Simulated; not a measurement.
# How long does CCSD(T) take for C2H8SSn?

C2H8SSn (SMILES CC[S][SnH3]) has 12 atoms, and is taken here as neutral and with spin multiplicity 1. A run at the CCSD(T)/def2-TZVPP level (266 basis functions) took 4.3 min, on 4 threads of an Arm Neoverse V1. Every run below took under five minutes.

Neighbour distances include: Sn–S 2.40 Å, C–S 1.82 Å, C–C 1.51 Å, Sn–H 1.70 to 1.71 Å. Single points, run with an electronic-structure code. Settings: core potential. Each one ran with 4 threads of an Arm Neoverse V1.

| Method | Basis | Energy (hartree) | Correlation energy (hartree) | HOMO–LUMO gap (eV) | Dipole (D) | Wall time | Notes |
| --- | --- | --- | --- | --- | --- | --- | --- |
| PBE-D4 | def2-TZVPP (266 functions) | −693.27216 | – | 4.31 | 1.49 | 3.0 s | also forces |
| r²SCAN-D4 | def2-TZVPP (266 functions) | −693.56369 | – | 4.86 | 1.59 | 6.0 s | also forces |
| PBE0-D4 | def2-TZVPP (266 functions) | −693.33400 | – | 6.33 | – | 3.6 s |  |
| ωB97M-V | def2-TZVPP (266 functions) | −693.42953 | – | 10.07 | 1.53 | 14 s | also forces |
| ωB97X-V | def2-TZVPP (266 functions) | −693.46202 | – | 10.53 | – | 9.5 s |  |
| B2PLYP | def2-TZVPP (266 functions) | −693.13917 | – | – | – | 6.5 s | 11 frozen orbitals |
| MP2 | def2-QZVPP (506 functions) | −692.45470 | −1.12033 | – | – | 26 s | 11 frozen orbitals |
| CCSD(T) | def2-TZVPP (266 functions) | −692.26745 | −0.95019 | – | – | 4.3 min | 11 frozen orbitals |

With matching settings and hardware, r²SCAN-D4/def2-TZVPP took about 2.0 times as long as PBE-D4/def2-TZVPP, and ωB97M-V/def2-TZVPP about 4.6 times. No ratio to PBE-D4/def2-TZVPP is drawn for the other higher levels, since the runs differ in settings.

The CCSD(T)/def2-TZVPP run was launched with `dft run in.yaml --threads 4 --pin off --events-out ev --progress --plain --max-ram 10444MiB`.

Each time is the wall time of a single run on a host shared with other jobs, which makes it rough. The times of the program are those of a development build of December 2026. Unless noted, its times include a search for a lower state from other starts. The results hold for the settings shown, and need not be converged.
